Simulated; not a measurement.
# Timings for Y5In11O24: PBEsol and HSE06

The system is a periodic cell of composition Y5In11O24. A run at the HSE06 level (80 atoms, 1×1×1 k mesh) finished in 77 s, on one NVIDIA H100 GPU and 4 threads of an AMD EPYC 7R13 (Zen 3). Every run below took under five minutes.

Cell: 80 atoms, space group P1, edges of 10.291 Å, angles of 90°, 13.62 Å³ per atom. Single point with forces, populations, fields on a grid and analysis of states, run with an electronic-structure code. Settings: plane waves to 420 eV with PAW; a 1×1×1 k mesh; no spin polarisation. HSE06 took 77 s on one NVIDIA H100 GPU and 4 threads of an AMD EPYC 7R13 (Zen 3). Result: gap 3.36 eV, largest force 0.201 eV/Å.

Starting cell: 80 atoms, space group P1, edges of 10.280 Å, angles of 90°, 13.58 Å³ per atom. Relaxation of the atoms and part of the cell, computed with an electronic-structure code. Further output: populations. Settings: plane waves to 420 eV with PAW; a 1×1×1 shifted k mesh; no spin polarisation. PBEsol took 66 s on one NVIDIA H100 GPU and 4 threads of an AMD EPYC 7R13 (Zen 3). Result: relaxed volume 13.62 Å³/atom, gap 3.71 eV.

A busy host probably lengthened the run of PBEsol.

The HSE06 run was launched with `dft run in.yaml --threads 4 --pin off --max-ram 61750MiB --runs-dir r --events-out ev --progress --plain --backend cuda --devices 0, --max-vram 37GiB`.

Times are wall-clock times, each measured once on a shared host, where other jobs can slow it. Other jobs may have used the GPU too. The program was a development build of December 2026, and later builds may differ in speed. Gaps are read on the k mesh, which can miss the band edges. Results belong to these settings; their convergence is not shown here.
